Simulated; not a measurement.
# How long does CCSD(T) take for CH6BSn?

CH6BSn (SMILES C[BH][SnH2]) has 9 atoms, and is taken here as neutral and with spin multiplicity 2. A run at the CCSD(T)/def2-SVP level (84 basis functions) finished in 23 s, on 2 threads of an Intel Xeon at 2.5 GHz (Skylake/Cascade Lake). Every run below took under a minute.

Neighbour distances include: B–Sn 2.18 Å, B–C 1.56 Å, Sn–H 1.71 to 1.72 Å, C–H 1.10 to 1.11 Å. Single points, run with an electronic-structure code. Settings: unrestricted; core potential. Each one ran with 2 threads of an Intel Xeon at 2.5 GHz (Skylake/Cascade Lake).
- PBE0 (def2-TZVPD, 184 functions; also forces): 13 s; energy −280.74284 hartree, dipole 0.54 D
- MP2 (def2-TZVPP, 196 functions; 6 frozen orbitals): 13 s; energy −279.96728 hartree, correlation energy −0.60091 hartree
- CCSD(T) (def2-SVP, 84 functions; 6 frozen orbitals): 23 s; energy −279.68245 hartree, correlation energy −0.39458 hartree

No ratio to PBE0/def2-TZVPD is drawn for MP2/def2-TZVPP or CCSD(T)/def2-SVP, since the runs differ in settings.

Another geometry was used too. Neighbour distances include: B–Sn 2.37 Å, B–C 1.54 Å, Sn–H 1.76 Å, C–H 1.09 Å. Single point, run with an electronic-structure code. Settings: def2-SVP (84 functions); unrestricted; no search from other starts; core potential. r²SCAN-D4 took 4.2 s on 2 threads of an Intel Xeon at 2.5 GHz (Skylake/Cascade Lake). Result: energy −280.76251 hartree.

The CCSD(T)/def2-SVP run was launched with `dft run input.yaml --threads 2 --pin off --max-ram 4350MiB --events-out events.jsonl --progress --plain --runs-dir runs`.

Each time is the wall time of a single run on a host shared with other jobs, which makes it rough. The program was a development build of December 2026, and later builds may differ in speed. Unless noted, its times include a search for a lower state from other starts. The results hold for the settings shown, and need not be converged.
